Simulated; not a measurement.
The cost of calculations on Al2SnH2O

Al2SnH2O has 6 atoms, and is taken here as neutral and with spin multiplicity 3, which need not be its ground state. A run at the PBE0/def2-TZVPD level (200 basis functions) finished in 27 s, on 1 thread of an Arm Neoverse V1. Every run below took under a minute.

Neighbour distances: Al–Sn 2.54 Å, Al–O 1.73 to 1.74 Å, Sn–H 1.95 Å. Single point, computed with an electronic-structure code. Settings: def2-TZVPD (200 functions); unrestricted; core potential. PBE0 took 27 s on 1 thread of an Arm Neoverse V1. Result: energy −775.33484 hartree.

Another geometry was used too. Neighbour distances: Al–Sn 2.54 Å, Al–O 1.68 to 1.69 Å, Sn–H 1.82 Å. Single point, computed with an electronic-structure code. Settings: def2-SVP (86 functions); unrestricted; no search from other starts; core potential. r²SCAN-D4 took 12 s on 1 thread of an Arm Neoverse V1. Result: energy −775.32016 hartree.

The PBE0/def2-TZVPD run was launched with:
    dft run input.yaml --threads 1 --pin off --max-ram 2610MiB --events-out events.jsonl --progress --plain --runs-dir runs

Times are wall-clock times, each measured once on a shared host, where other jobs can slow it. The program was a development build of December 2026, and later builds may differ in speed. Unless noted, its times include a search for a lower state from other starts. The results hold for the settings shown, and need not be converged.
